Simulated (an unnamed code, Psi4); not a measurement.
What PBE and CCSD(T) cost for InHSeCl2

InHSeCl2 (SMILES [Cl][In]([Cl])[SeH]) has 5 atoms, and is taken here as neutral and with spin multiplicity 1. A run at the CCSD(T)/def2-TZVPP level (196 basis functions) needed 92 s in the unnamed code, on 4 threads of an Arm Neoverse V1.

Neighbour distances: In–Se 2.47 Å, In–Cl 2.31 Å, Se–H 1.47 Å. Single points, computed with the unnamed code. Settings: core potential. Each run used 4 threads of an Arm Neoverse V1.

Method        Basis                       Energy (hartree)  Correlation energy (hartree)  HOMO–LUMO gap (eV)  Dipole (D)  Wall time  Notes
LDA           def2-TZVPP (196 functions)  −3506.15184       –                             3.29                –           1.0 s
revPBE-D4     def2-TZVPP (196 functions)  −3512.55745       –                             3.49                –           1.7 s
B97M-V        def2-TZVPP (196 functions)  −3512.19243       –                             3.97                –           7.0 s
r²SCAN-D4     def2-TZVPP (196 functions)  −3512.86944       –                             3.90                2.06        4.8 s      also forces
CAM-B3LYP-D4  def2-TZVPP (196 functions)  −3512.99918       –                             7.61                –           3.6 s
HSE06-D4      def2-TZVPP (196 functions)  −3512.27280       –                             4.65                –           3.3 s
PBE0-D4       def2-TZVPP (196 functions)  −3512.28630       –                             5.41                –           3.0 s
PBE-QIDH      def2-TZVPP (196 functions)  −3511.59450       –                             –                   –           5.0 s      23 frozen orbitals
MP2           def2-QZVPP (341 functions)  −3510.34801       −1.45156                      –                   –           12 s       23 frozen orbitals
RPA@PBE       def2-TZVPP (196 functions)  −3510.15920       −1.40304                      –                   –           4.3 s      23 frozen orbitals
CCSD(T)       def2-TZVPP (196 functions)  −3509.80755       −0.98515                      –                   –           92 s       23 frozen orbitals

On like hardware and at like settings, PBE-QIDH/def2-TZVPP took about 5.0 times as long as LDA/def2-TZVPP, RPA@PBE/def2-TZVPP about 4.3 times and CCSD(T)/def2-TZVPP about 92 times. No ratio to LDA/def2-TZVPP is drawn for r²SCAN-D4/def2-TZVPP or MP2/def2-QZVPP, since the runs differ in settings.

Neighbour distances: In–Se 2.47 Å, In–Cl 2.31 Å, Se–H 1.47 Å. Single points, run with Psi4 1.11. Settings: density fitting; core potential. Each run used 2 threads of an AMD EPYC 9R45 (Zen 5).

Method     Basis                       Energy (hartree)  Correlation energy (hartree)  HOMO–LUMO gap (eV)  Dipole (D)  Notes
PBE-D4     def2-TZVPP (196 functions)  −3512.13603       –                             3.44                2.08
r²SCAN-D4  def2-TZVPP (196 functions)  −3512.86911       –                             3.91                2.11
B3LYP-D4   def2-TZVPP (196 functions)  −3513.00570       –                             4.89                2.12
MP2        def2-QZVPP (341 functions)  −3510.34751       −1.45123                      –                   –           23 frozen orbitals; density fitting for correlation
CCSD(T)    def2-TZVPP (196 functions)  −3509.80848       −0.98623                      –                   –           23 frozen orbitals; density fitting for correlation

No ratio to PBE-D4/def2-TZVPP is drawn for the higher levels, since the runs differ in settings.

The CCSD(T)/def2-TZVPP (unnamed code) run was launched with:
    dft run in.yaml --threads 4 --pin off --events-out ev --progress --plain --max-ram 10444MiB

Each time is the wall time of a single run on a shared host, where other jobs can slow it. The unnamed code was a development build of December 2026, and later builds may differ in speed. Unless noted, its times include a search for a lower state from other starts. Results belong to these settings; their convergence is not shown here.
